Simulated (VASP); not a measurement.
# CuSe3 at 2 levels of theory: results, times and hardware

The system is a crystal of composition CuSe3. A relaxation of cell and atoms at the r²SCAN level (4 atoms, 10×10×10 k mesh) took 23 min in VASP, with 1 MPI rank on an Intel Xeon.

Starting cell: 4 atoms, space group Pm-3m, edges of 4.865 Å, angles of 90°, 28.79 Å³ per atom. Relaxations of cell and atoms, computed with VASP 6.6.1. Settings: a 10×10×10 k mesh; no spin polarisation. Hardware for each run: 1 MPI rank on an Intel Xeon.

| Method | Basis | Relaxed volume (Å³/atom) | Gap (eV) | Wall time |
| --- | --- | --- | --- | --- |
| PBE | PAW (Cu, Se), 600 eV | 27.98 | none | 3.6 min |
| r²SCAN | PAW (Cu, Se), 660 eV | 27.25 | none | 23 min |

No cost ratio is given, since the runs differ in settings. The time of r²SCAN includes a first relaxation with PBE, which took 4.9 min.

Each step of the r²SCAN run was launched with `mpirun -np 1 vasp_std > vasp.out`.

Times are wall-clock times, each measured once on a shared host, where other jobs can slow it. The results hold for the settings shown, and need not be converged.
